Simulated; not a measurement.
# GeSiH5OF: results and run times by method

GeSiH5OF has 9 atoms, and is taken here as neutral and with spin multiplicity 1. A run at the r²SCAN-D4/def2-SVP level (103 basis functions) finished in 1.6 s, on 1 thread of an Intel Xeon 6975P-C (Granite Rapids). Every run below took under ten seconds.

Neighbour distances: Ge–F 1.84 Å, Ge–O 1.73 Å, Si–O 1.64 Å, Si–H 1.46 to 1.47 Å. No bond of normal length joins GeSiH3OF, H and H, which come within 0.78 Å. Single points, computed with an electronic-structure code. Each one ran with 1 thread of an Intel Xeon 6975P-C (Granite Rapids).
- r²SCAN-D4 (def2-SVP, 103 functions; no search from other starts): 1.6 s; energy −2544.01678 hartree, HOMO–LUMO gap 4.56 eV
- HF (STO-3G, 42 functions): 0.22 s; energy −2512.11124 hartree

No ratio is drawn from the two times, since the runs differ in settings.

The r²SCAN-D4/def2-SVP run was launched with `dft run input.yaml --threads 1 --pin off --max-ram 2610MiB --events-out events.jsonl --progress --plain --runs-dir runs`.

Each time is the wall time of a single run on a host shared with other jobs, which makes it rough. The program was a development build of December 2026, and later builds may differ in speed. Unless noted, its times include a search for a lower state from other starts. The results hold for the settings shown, and need not be converged.
